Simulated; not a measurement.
# How long does r²SCAN take for Cs2NaFeCl6?

The system is a crystal of composition Cs2NaFeCl6. A relaxation of cell and atoms at the r²SCAN level (10 atoms, 6×6×6 k mesh) needed 6.3 min, on 1 thread of an Arm Neoverse V2. Every run below took under ten minutes.

Starting cell: 10 atoms, space group Fm-3m, edges of 7.312 Å, angles of 60°, 27.64 Å³ per atom. Relaxations of cell and atoms, computed with an electronic-structure code. Further output: populations. Settings: spin-polarised.

| Method | Basis | k mesh | Relaxed volume (Å³/atom) | Gap (eV) | Net moment (μB) | Wall time | Hardware |
| --- | --- | --- | --- | --- | --- | --- | --- |
| PBE-D3(BJ) | PAW, 420 eV | 4×4×4 | 27.62 | 0.78 | 5.00 | 33 s | 2 threads, Arm Neoverse V1 |
| r²SCAN | PAW, 500 eV | 6×6×6 | 27.79 | 1.66 | 5.00 | 6.3 min | 1 thread, Arm Neoverse V2 |

No ratio is drawn from the two times, since the runs differ in hardware and settings.

The r²SCAN run was launched with `dft run input.yaml --threads 1 --pin off --max-ram 2560MiB --backend cpu --events-out ev --progress --plain --runs-dir out`.

Each time is the wall time of a single run on a host shared with other jobs, which makes it rough. The program was a development build of December 2026, and later builds may differ in speed. With spin, its times can include a search for a lower state. Gaps are read on the k mesh, which can miss the band edges. Some runs may not have reached the lowest state. The results hold for the settings shown, and need not be converged.
